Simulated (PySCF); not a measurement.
# C5H9OP at 2 levels of theory: results, times and hardware

C5H9OP (SMILES COC=PC1CC1) has 16 atoms, and is taken here as neutral and with spin multiplicity 1. An NMR calculation at the PBE0/pcSseg-1 level (171 basis functions) took 19 s in PySCF, on 1 thread of an Intel Xeon 6975P-C (Granite Rapids). Every run below took under a minute.

Neighbour distances: C–P 1.70 to 1.84 Å, C–O 1.33 to 1.41 Å, C–C 1.49 to 1.51 Å, C–H 1.09 to 1.10 Å. NMR calculations, run with PySCF 2.14.0 (with in-house routines). Settings: pcSseg-1 (171 functions); density fitting. Each run used 1 thread of an Intel Xeon 6975P-C (Granite Rapids).
- B97-2: 16 s; mean C shielding 123.3 ppm, mean H shielding 28.77 ppm, HOMO–LUMO gap 5.03 eV
- PBE0 (continuum solvent, dichloromethane): 19 s; mean C shielding 122.5 ppm, mean H shielding 28.51 ppm, HOMO–LUMO gap 5.29 eV

No cost ratio is given, since the runs differ in settings.

Times are wall-clock times, each measured once on a shared host, where other jobs can slow it. Results belong to these settings; their convergence is not shown here.
